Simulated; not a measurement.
# C2H5ClFGe: results and run times by method

C2H5ClFGe (SMILES [Cl][GeH]1[CH2]C[F+]1) has 10 atoms, and is taken here with a charge of +1 and with spin multiplicity 1. A run at the CCSD(T)/def2-SVP level (117 basis functions) needed 37 s, on 2 threads of an Intel Xeon at 2.5 GHz (Skylake/Cascade Lake).

Neighbour distances include: Ge–Cl 2.10 Å, Ge–F 2.06 Å, Ge–C 1.96 Å, C–F 1.50 Å. Single points, run with an electronic-structure code. Each one ran with 2 threads of an Intel Xeon at 2.5 GHz (Skylake/Cascade Lake).

| Method | Basis | Energy (hartree) | Correlation energy (hartree) | Wall time | Notes |
| --- | --- | --- | --- | --- | --- |
| MP2 | def2-TZVPP (253 functions) | −2713.81639 | −1.00677 | 22 s | 17 frozen orbitals |
| CCSD(T) | def2-SVP (117 functions) | −2713.04016 | −0.86840 | 37 s | 17 frozen orbitals |

No cost ratio is given, since the runs differ in settings.

The CCSD(T)/def2-SVP run was launched with `dft run input.yaml --threads 2 --pin off --max-ram 4350MiB --events-out events.jsonl --progress --plain --runs-dir runs`.

Each time is the wall time of a single run on a shared host, where other jobs can slow it. The times of the program are those of a development build of December 2026. Unless noted, its times include a search for a lower state from other starts. The results hold for the settings shown, and need not be converged.
